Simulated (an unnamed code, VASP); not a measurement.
# RhAg at 6 levels of theory: results, times and hardware

The system is a crystal of composition RhAg. A relaxation of cell and atoms at the B3LYP level (2 atoms, 6×6×3 k mesh) needed 52 s in the unnamed code, on one NVIDIA H100 GPU and 2 threads of an AMD EPYC 7R13 (Zen 3).

Starting cell: 2 atoms, space group P-6m2, edges of 2.778, 2.778 and 4.809 Å, angles of 90°, 90° and 120°, 16.06 Å³ per atom. Relaxations of cell and atoms, computed with the unnamed code. Settings: no spin polarisation.

| Method | Basis | k mesh | Relaxed volume (Å³/atom) | Gap (eV) | Wall time | Hardware | Notes |
| --- | --- | --- | --- | --- | --- | --- | --- |
| PBE | PAW, 420 eV | 11×11×6 | 15.81 | none | 29 s | 2 threads, Intel Xeon at 2.5 GHz (Skylake/Cascade Lake) | also fields on a grid |
| r²SCAN | PAW, 500 eV | 11×11×6 | 15.39 | none | 30 s | 2 threads, Arm Neoverse V2 | also fields on a grid |
| HF | PAW, 420 eV | 6×6×3 | 16.51 | none | 89 s | 2 threads, Arm Neoverse V1 |  |
| B3LYP | PAW, 420 eV | 6×6×3 | 16.29 | none | 52 s | 1 × NVIDIA H100 + 2 threads, AMD EPYC 7R13 (Zen 3) | also fields on a grid |
| PBE0 | PAW, 420 eV | 6×6×3 | 15.39 | none | 53 s | 1 × NVIDIA H100 + 2 threads, AMD EPYC 7R13 (Zen 3) | also fields on a grid |
| PBEsol0 | PAW, 420 eV | 6×6×3 | 14.86 | none | 70 s | 2 threads, Arm Neoverse V1 |  |

No ratio to PBE is drawn for the higher levels, since the runs differ in hardware and settings.

The cell is the same as at the start above. Single points with forces and stress, run with VASP 6.6.1. Settings: plane waves to 520 eV with PAW (Ag, Rh_pv); a 6×6×3 k mesh; no spin polarisation. Each run used 1 MPI rank on an AMD EPYC 7R13 (Zen 3).

| Method | Gap (eV) | Pressure (GPa) | Notes |
| --- | --- | --- | --- |
| PBE | none | −2.1 |  |
| r²SCAN | none | −5.9 | also fields on a grid |
| HF | none | 3.5 |  |
| B3LYP | none | 2.1 |  |

Each step of the B3LYP (VASP) run was launched with `mpirun -np 1 vasp_std > vasp.out`.

Each time is the wall time of a single run on a host shared with other jobs, which makes it rough. Other jobs may have used the GPU too. The unnamed code was a development build of December 2026, and later builds may differ in speed. Results belong to these settings; their convergence is not shown here.
